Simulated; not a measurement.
# What MP2 and CCSD(T) cost for C5H3BFN

C5H3BFN (SMILES N#CC1=CC=CB1F) has 11 atoms, and is taken here as neutral and with spin multiplicity 3, which need not be its ground state. A run at the CCSD(T)/def2-SVP level (127 basis functions) needed 2.9 min, on 2 threads of an Arm Neoverse V2. Every run below took under five minutes.

Neighbour distances include: B–F 1.33 Å, C–N 1.17 Å, C–C 1.39 to 1.46 Å, B–C 1.54 to 1.57 Å. Single points, run with an electronic-structure code. Settings: unrestricted. Hardware for each run: 2 threads of an Arm Neoverse V2.
- MP2 (def2-TZVPP, 290 functions; 8 frozen orbitals): 32 s; energy −371.02400 hartree, correlation energy −1.22122 hartree
- CCSD(T) (def2-SVP, 127 functions; 8 frozen orbitals): 2.9 min; energy −370.46368 hartree, correlation energy −1.08726 hartree

No cost ratio is given, since the runs differ in settings. ⟨S²⟩ of the unrestricted determinant reaches 2.24, against 2.00 for a pure spin state.

The CCSD(T)/def2-SVP run was launched with `dft run input.yaml --threads 2 --pin off --max-ram 5220MiB --events-out events.jsonl --progress --plain --runs-dir runs`.

Times are wall-clock times, each measured once on a shared host, where other jobs can slow it. The program was a development build of December 2026, and later builds may differ in speed. Unless noted, its times include a search for a lower state from other starts. The results hold for the settings shown, and need not be converged.
